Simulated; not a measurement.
# How long does RPA@PBE take for C12H22O6V?

C12H22O6V has 41 atoms, and is taken here as neutral and with spin multiplicity 4, which need not be its ground state. A run at the RPA@PBE/def2-SVP level (393 basis functions) needed 10 s, on one NVIDIA H100 GPU and 2 threads of an AMD EPYC 7R13 (Zen 3), building on an earlier run.

Neighbour distances include: V–O 1.99 to 2.20 Å, C–O 1.29 to 1.43 Å, C–C 1.41 to 1.51 Å, O–H 0.98 Å. Single points, run with an electronic-structure code. Settings: unrestricted; no search from other starts; started from an earlier run. Hardware for each run: one NVIDIA H100 GPU and 2 threads of an AMD EPYC 7R13 (Zen 3).
- PBE-D4 (def2-SVP, 393 functions): 7.0 s; energy −1863.96625 hartree
- r²SCAN-D4 (def2-TZVP, 735 functions; density fitting): 8.0 s; energy −1865.90132 hartree
- PBE0-D4 (def2-SVP, 393 functions): 7.0 s; energy −1864.02939 hartree
- MP2 (def2-SVP, 393 functions; 23 frozen orbitals): 6.5 s; energy −1861.67547 hartree, correlation energy −2.99900 hartree
- RPA@PBE (def2-SVP, 393 functions; 23 frozen orbitals): 10 s; energy −1863.23847 hartree, correlation energy −4.85269 hartree

No ratio to PBE-D4/def2-SVP is drawn for the higher levels, because of different settings or a start from an earlier run.

The RPA@PBE/def2-SVP run was launched with `dft run in.yaml --threads 2 --pin off --events-out ev --progress --plain --max-ram 22528MiB --backend cuda --devices 0, --max-vram 18GiB`.

Each time is the wall time of a single run on a shared host, where other jobs can slow it. Other jobs may have used the GPU too. The times of the program are those of a development build of December 2026. The results hold for the settings shown, and need not be converged.
